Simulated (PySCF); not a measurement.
# What CAM-B3LYP and PBE0 cost for CH4F2N2

CH4F2N2 (SMILES F.F.N#CN) has 9 atoms, and is taken here as neutral and with spin multiplicity 1. An NMR calculation at the PBE0/pcSseg-2 level (236 basis functions) finished in 24 s in PySCF, on 1 thread of an Arm Neoverse V2. Every run below took under a minute.

Neighbour distances: C–N 1.16 to 1.32 Å, F–H 0.95 to 0.96 Å, N–H 1.01 to 1.02 Å. No bond of normal length joins CH2N2, HF and HF, which come within 1.63 Å. TDDFT calculation with polarisability, run with PySCF 2.14.0 (with in-house routines). Settings: def2-SVPD (138 functions); density fitting. CAM-B3LYP (6 singlets and 2 triplets) took 13 s on 1 thread of an Arm Neoverse V2. Result: lowest singlet excitation 6.28 eV, HOMO–LUMO gap 10.80 eV.

The geometry is the same as above. NMR calculation with field gradients, computed with PySCF 2.14.0 (with in-house routines). Settings: pcSseg-2 (236 functions); density fitting. PBE0 took 24 s on 1 thread of an Arm Neoverse V2. Result: mean C shielding 54.4 ppm, mean H shielding 25.00 ppm, HOMO–LUMO gap 8.41 eV.

Each time is the wall time of a single run on a host shared with other jobs, which makes it rough. The results hold for the settings shown, and need not be converged.
